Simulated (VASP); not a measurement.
How long does r²SCAN take for ZrPb7O16?

The system is a supercell of composition ZrPb7O16. A run at the r²SCAN level (24 atoms, 3×3×3 k mesh) took 95 s in VASP, on one NVIDIA H100 GPU and 1 MPI rank on an AMD EPYC 7R13 (Zen 3).

Cell: 24 atoms, edges of 7.269 Å, angles of 60°, 11.32 Å³ per atom. Single points with forces and stress, run with VASP 6.6.1. Settings: a 3×3×3 k mesh; no spin polarisation.

Method  Basis                         Gap (eV)  Pressure (GPa)  Largest force (eV/Å)  Wall time  Hardware                                             Notes
PBE     PAW (O, Pb_d, Zr_sv), 520 eV  none      26.4            0.043                 7.2 min    1 MPI rank, AMD EPYC 9R45 (Zen 5)
r²SCAN  PAW (O, Pb_d, Zr_sv), 580 eV  none      19.9            0.139                 95 s       1 × NVIDIA H100 + 1 MPI rank, AMD EPYC 7R13 (Zen 3)  also field gradients

No ratio is drawn from the two times, since the runs differ in hardware and settings. The time of r²SCAN includes a first step with PBE, which took 30 s.

Each step of the r²SCAN run was launched with:
    mpirun -np 1 vasp_std > vasp.out

Each time is the wall time of a single run on a host shared with other jobs, which makes it rough. Other jobs may have used the GPU too. The results hold for the settings shown, and need not be converged.
